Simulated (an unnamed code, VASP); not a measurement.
# Timings for W2Se: PBE, HSE06 and more

The system is a crystal of composition W2Se. A run at the HSE06 level (3 atoms, 3×3×3 k mesh) took 13 min in VASP, with 1 MPI rank on an Intel Xeon.

Starting cell: 3 atoms, space group Fm-3m, edges of 4.318 Å, angles of 60°, 18.98 Å³ per atom. Relaxation of cell and atoms, computed with VASP 6.6.1. Settings: plane waves to 500 eV with PAW (Se, W_sv); a 6×6×6 k mesh; no spin polarisation. PBE took 41 s with 1 MPI rank on an Intel Xeon. Result: relaxed volume 17.57 Å³/atom, no gap.

Another cell: 3 atoms, space group Fm-3m, edges of 4.983 Å, angles of 60°, 29.16 Å³ per atom. Single point, computed with VASP 6.6.1. Settings: plane waves to 400 eV with PAW (Se, W_sv); a 3×3×3 k mesh; no spin polarisation. HSE06 took 13 min with 1 MPI rank on an Intel Xeon. Result: no gap, pressure −32.3 GPa.

The time of HSE06 includes a first step with PBE, which took 6.9 s.

Another cell: 3 atoms, space group Fm-3m, edges of 4.894 Å, angles of 60°, 27.63 Å³ per atom. Single point with forces and stress, computed with the unnamed code. Settings: plane waves to 500 eV with PAW; a 5×5×5 k mesh; no spin polarisation; r²SCAN. Result: no gap, pressure −31.5 GPa.

Each step of the HSE06 run was launched with `mpirun -np 1 vasp_std > vasp.out`.

Each time is the wall time of a single run on a shared host, where other jobs can slow it. The unnamed code was a development build of December 2026. The 3×3×3 mesh is coarse, and a denser one would cost more. The results hold for the settings shown, and need not be converged.
